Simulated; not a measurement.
Timings for C3H10SSi3: r²SCAN, CCSD(T) and more

C3H10SSi3 (SMILES C#C[SiH2]C[SiH2]S[SiH3]) has 17 atoms, and is taken here as neutral and with spin multiplicity 1. A run at the CCSD(T)/def2-SVP level (164 basis functions) finished in 25 s, on 4 threads of an AMD EPYC 7R43 (Zen 3).

Neighbour distances include: Si–S 2.16 to 2.17 Å, Si–C 1.84 to 1.88 Å, C–C 1.22 Å, Si–H 1.49 Å. Single points, run with an electronic-structure code. Each one ran with 4 threads of an AMD EPYC 7R43 (Zen 3).

Method   Basis                       Energy (hartree)  Correlation energy (hartree)  Wall time  Notes
MP2      def2-TZVPP (401 functions)  −1384.88514       −1.02474                      11 s       23 frozen orbitals
CCSD(T)  def2-SVP (164 functions)    −1384.21977       −0.94003                      25 s       23 frozen orbitals

No cost ratio is given, since the runs differ in settings.

Another geometry was used too. Neighbour distances include: Si–S 2.14 to 2.16 Å, Si–C 1.85 to 1.90 Å, C–C 1.20 Å, Si–H 1.45 to 1.47 Å. Single point, run with an electronic-structure code. Settings: def2-SVP (164 functions); no search from other starts. r²SCAN-D4 took 1.9 s on 4 threads of an AMD EPYC 7R43 (Zen 3). Result: energy −1386.33211 hartree.

The CCSD(T)/def2-SVP run was launched with:
    dft run input.yaml --threads 4 --pin off --max-ram 7830MiB --events-out events.jsonl --progress --plain --runs-dir runs

Times are wall-clock times, each measured once on a host shared with other jobs, which makes it rough. The times of the program are those of a development build of December 2026. Unless noted, its times include a search for a lower state from other starts. The results hold for the settings shown, and need not be converged.
